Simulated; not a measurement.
# How long does r²SCAN take for Rb2PdI6?

The system is a crystal of composition Rb2PdI6. A run at the r²SCAN level (9 atoms, 4×4×4 k mesh) needed 23 s, on 2 threads of an Arm Neoverse V1.

Cell: 9 atoms, space group Fm-3m, edges of 8.005 Å, angles of 60°, 40.31 Å³ per atom. Single points with forces, stress and bands on a path, run with an electronic-structure code. Settings: a 4×4×4 k mesh; no spin polarisation. Each one ran with 2 threads of an Arm Neoverse V1.
- PBE (plane waves to 420 eV with PAW): 11 s; no gap, pressure 0.5 GPa, largest force 0.097 eV/Å
- r²SCAN (plane waves to 500 eV with PAW): 23 s; gap 0.05 eV, pressure 0.0 GPa, largest force 0.000 eV/Å

No cost ratio is given, since the runs differ in settings.

The r²SCAN run was launched with `dft run input.yaml --threads 2 --pin off --max-ram 3686MiB --backend cpu --events-out ev --progress --plain --runs-dir out`.

Times are wall-clock times, each measured once on a host shared with other jobs, which makes it rough. The times of the program are those of a development build of December 2026. Gaps are read on the k mesh, which can miss the band edges. The results hold for the settings shown, and need not be converged.
